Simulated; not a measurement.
The cost of calculations on IrO

The system is a crystal of composition IrO. A relaxation of cell and atoms at the r²SCAN level (4 atoms, 6×6×4 k mesh) took 66 s, on 1 thread of an Intel Xeon at 2.5 GHz (Skylake/Cascade Lake). Every run below took under five minutes.

Starting cell: 4 atoms, space group P6_3/mmc, edges of 2.920, 2.920 and 4.526 Å, angles of 90°, 90° and 120°, 8.36 Å³ per atom. Relaxations of cell and atoms, computed with an electronic-structure code. Settings: a 6×6×4 k mesh; no spin polarisation.

Method  Basis        Relaxed volume (Å³/atom)  Gap (eV)  Wall time  Hardware
PBE     PAW, 420 eV  11.96                     none      8.6 s      1 thread, Intel Xeon 6975P-C (Granite Rapids)
PBEsol  PAW, 420 eV  11.41                     none      18 s       1 thread, Arm Neoverse V1
r²SCAN  PAW, 500 eV  11.68                     none      66 s       1 thread, Intel Xeon at 2.5 GHz (Skylake/Cascade Lake)

No ratio to PBE is drawn for r²SCAN, since the runs differ in hardware and settings.

The r²SCAN run was launched with:
    dft run input.yaml --threads 1 --pin off --max-ram 2560MiB --backend cpu --events-out ev --progress --plain --runs-dir out

Each time is the wall time of a single run on a host shared with other jobs, which makes it rough. The program was a development build of December 2026, and later builds may differ in speed. The results hold for the settings shown, and need not be converged.
